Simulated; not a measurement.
# C2H3NSi at 6 levels of theory: results, times and hardware

C2H3NSi has 7 atoms, and is taken here as neutral and with spin multiplicity 1. A run at the CCSD(T)/def2-TZVPP level (177 basis functions) needed 32 s, on 2 threads of an Arm Neoverse V2.

Neighbour distances include: Si–C 1.79 to 1.84 Å, C–N 1.33 Å, C–C 1.36 Å, N–H 1.00 to 1.01 Å. Single points, computed with an electronic-structure code. Settings: def2-TZVPP (177 functions). Each one ran with 2 threads of an Arm Neoverse V2.
- PBE-D4: 1.6 s; energy −421.94845 hartree
- r²SCAN-D4: 3.9 s; energy −422.14850 hartree
- B3LYP-D4: 2.7 s; energy −422.28331 hartree
- PBE0-D4: 2.5 s; energy −421.97903 hartree, HOMO–LUMO gap 5.62 eV
- ωB97M-V: 7.5 s; energy −422.18727 hartree
- CCSD(T) (8 frozen orbitals): 32 s; energy −421.52279 hartree, correlation energy −0.66905 hartree

At the same numerical settings on the same kind of machine, r²SCAN-D4 took about 2.3 times as long as PBE-D4, ωB97M-V about 4.6 times and CCSD(T) about 19 times.

The CCSD(T) run was launched with `dft run in.yaml --threads 2 --pin off --events-out ev --progress --plain --max-ram 4352MiB`.

Each time is the wall time of a single run on a host shared with other jobs, which makes it rough. The program was a development build of December 2026, and later builds may differ in speed. Unless noted, its times include a search for a lower state from other starts. Results belong to these settings; their convergence is not shown here.
